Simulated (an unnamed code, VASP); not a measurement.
How long does HSE06 take for Zr2CO2?

The system is a sheet of composition Zr2CO2. A run at the HSE06 level (5 atoms, 6×6×1 k mesh) needed 9.7 s in the unnamed code, on 4 threads of an AMD EPYC 9R45 (Zen 5).

Cell: 5 atoms, edges of 3.272, 3.272 and 20.597 Å, angles of 90°, 90° and 120°. Single points, run with the unnamed code. Settings: no spin polarisation. Hardware for each run: 4 threads of an AMD EPYC 9R45 (Zen 5).

Method  Basis                         k mesh   Gap (eV)  Largest force (eV/Å)  Wall time  Notes
PBEsol  PAW (an earlier set), 420 eV  12×12×1  0.92      0.045                 1.6 s      also forces and fields on a grid
r²SCAN  PAW (an earlier set), 500 eV  12×12×1  1.24      0.230                 2.9 s      also forces
HSE06   PAW (an earlier set), 420 eV  6×6×1    1.69      –                     9.7 s      also fields on a grid
PBE0    PAW (an earlier set), 420 eV  6×6×1    2.37      –                     9.1 s      also fields on a grid

No ratio to PBEsol is drawn for r²SCAN, HSE06 or PBE0, since the runs differ in settings.

The cell is the same as above. Single points with forces and stress, run with VASP 6.6.1. Settings: no spin polarisation.

Method  Basis                      k mesh   Gap (eV)  Largest force (eV/Å)  Notes
PBEsol  PAW (C, O, Zr_sv), 520 eV  12×12×1  0.92      0.081
r²SCAN  PAW (C, O, Zr_sv), 580 eV  12×12×1  1.24      0.210                 also fields on a grid
HSE06   PAW (C, O, Zr_sv), 520 eV  6×6×1    1.69      0.192                 also fields on a grid

r²SCAN and HSE06 include a first step with PBE.

Another structure of this composition, at the start: 5 atoms, edges of 3.290, 3.290 and 18.600 Å, angles of 90°, 90° and 120°. Relaxations of the atoms and part of the cell, run with the unnamed code. Settings: a 12×12×1 k mesh; no spin polarisation. Hardware for each run: 2 threads of an Intel Xeon 6975P-C (Granite Rapids).

Method  Basis                         Gap (eV)  Wall time
PBE-D4  PAW (an earlier set), 420 eV  0.96      26 s
r²SCAN  PAW (an earlier set), 500 eV  1.25      84 s

No ratio is drawn from the two times, since the runs differ in settings.

The HSE06 (unnamed code) run was launched with:
    dft run input.yaml --threads 4 --pin off --max-ram 10240MiB --backend cpu --events-out ev --progress --plain --runs-dir out

Times are wall-clock times, each measured once on a shared host, where other jobs can slow it. The times of the unnamed code are those of a development build of December 2026. Gaps are read on the k mesh, which can miss the band edges. The results hold for the settings shown, and need not be converged.
